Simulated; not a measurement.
# Timings for C5H5FO2: HF and r²SCAN

C5H5FO2 (SMILES O=COC1(F)C=CC1) has 13 atoms, and is taken here as neutral and with spin multiplicity 1. A run at the r²SCAN-D4/def2-SVP level (137 basis functions) needed 1.7 s, on 4 threads of an Intel Xeon Platinum 8259CL (Cascade Lake). Every run below took under ten seconds.

Neighbour distances: C–F 1.37 Å, C–O 1.19 to 1.40 Å, C–C 1.33 to 1.55 Å, C–H 1.07 to 1.10 Å. Single points, run with an electronic-structure code. Each run used 4 threads of an Intel Xeon Platinum 8259CL (Cascade Lake).

| Method | Basis | Energy (hartree) | Wall time | Notes |
| --- | --- | --- | --- | --- |
| r²SCAN-D4 | def2-SVP (137 functions) | −443.21108 | 1.7 s | no search from other starts |
| HF | STO-3G (45 functions) | −435.57730 | 0.26 s |  |

No cost ratio is given, since the runs differ in settings.

The r²SCAN-D4/def2-SVP run was launched with `dft run input.yaml --threads 4 --pin off --max-ram 7830MiB --events-out events.jsonl --progress --plain --runs-dir runs`.

Times are wall-clock times, each measured once on a host shared with other jobs, which makes it rough. The program was a development build of December 2026, and later builds may differ in speed. Unless noted, its times include a search for a lower state from other starts. Results belong to these settings; their convergence is not shown here.
